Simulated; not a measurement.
# What PBE and HSE06 cost for TaGa10O18

The system is a supercell of composition TaGa10O18. A run at the HSE06 level (29 atoms, 1×1×1 shifted k mesh) took 95 s, on 8 threads of an Intel Xeon 6975P-C (Granite Rapids), building on an earlier run. Every run below took under five minutes.

Cell: 29 atoms, edges of 9.250, 5.877 and 6.416 Å, angles of 103.3°, 103.9° and 90°, 11.34 Å³ per atom. Single points with forces, computed with an electronic-structure code. Settings: a 1×1×1 shifted k mesh; spin-polarised; total moment held. Each run used 8 threads of an Intel Xeon 6975P-C (Granite Rapids).

| Method | Basis | Gap (eV) | Largest force (eV/Å) | Net moment (μB) | Wall time | Notes |
| --- | --- | --- | --- | --- | --- | --- |
| PBE | PAW (an earlier set), 550 eV | 0.21 | 0.024 | 1.00 | 4.2 s |  |
| r²SCAN | PAW (an earlier set), 500 eV | 0.26 | 0.473 | 1.00 | 8.4 s |  |
| HSE06 | PAW (an earlier set), 420 eV | 0.95 | 1.622 | 1.00 | 95 s | started from an earlier run; also populations, field gradients and analysis of states |

No ratio to PBE is drawn for r²SCAN or HSE06, since the runs differ in settings. At one k point in this cell, the results of HSE06 may be off.

The HSE06 run was launched with `dft run input.yaml --threads 8 --pin off --max-ram 18841MiB --backend cpu --events-out ev --progress --plain --runs-dir out`.

Times are wall-clock times, each measured once on a host shared with other jobs, which makes it rough. The times of the program are those of a development build of December 2026. With spin, its times can include a search for a lower state. Gaps lie between the cell's highest filled and lowest empty level on the k mesh. The 1×1×1 mesh is coarse, and a denser one would cost more. The results hold for the settings shown, and need not be converged.
